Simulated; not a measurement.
# BNH3S at 6 levels of theory: results, times and hardware

BNH3S has 6 atoms, and is taken here with a charge of −1 and with spin multiplicity 1. A run at the CCSD(T)/def2-TZVPPD level (176 basis functions) took 43 s, on 2 threads of an Arm Neoverse N1. Every run below took under a minute.

Neighbour distances include: B–S 1.94 Å, B–N 1.35 Å, S–H 1.34 Å, N–H 1.02 Å. Single points, computed with an electronic-structure code. Settings: def2-TZVPPD (176 functions). Each run used 2 threads of an Arm Neoverse N1.

| Method | Energy (hartree) | Correlation energy (hartree) | HOMO–LUMO gap (eV) | Wall time | Notes |
| --- | --- | --- | --- | --- | --- |
| PBE-D4 | −479.44065 | – | – | 2.8 s |  |
| r²SCAN-D4 | −479.63996 | – | – | 6.0 s |  |
| B3LYP-D4 | −479.75075 | – | – | 4.2 s |  |
| PBE0-D4 | −479.47642 | – | 4.59 | 3.3 s |  |
| ωB97M-V | −479.65713 | – | – | 12 s |  |
| CCSD(T) | −479.06796 | −0.57009 | – | 43 s | 7 frozen orbitals |

On like hardware and at like settings, r²SCAN-D4 took about 2.1 times as long as PBE-D4, ωB97M-V about 4.1 times and CCSD(T) about 15 times.

The CCSD(T) run was launched with `dft run in.yaml --threads 2 --pin off --events-out ev --progress --plain --max-ram 4352MiB`.

Each time is the wall time of a single run on a shared host, where other jobs can slow it. The times of the program are those of a development build of December 2026. Unless noted, its times include a search for a lower state from other starts. The results hold for the settings shown, and need not be converged.
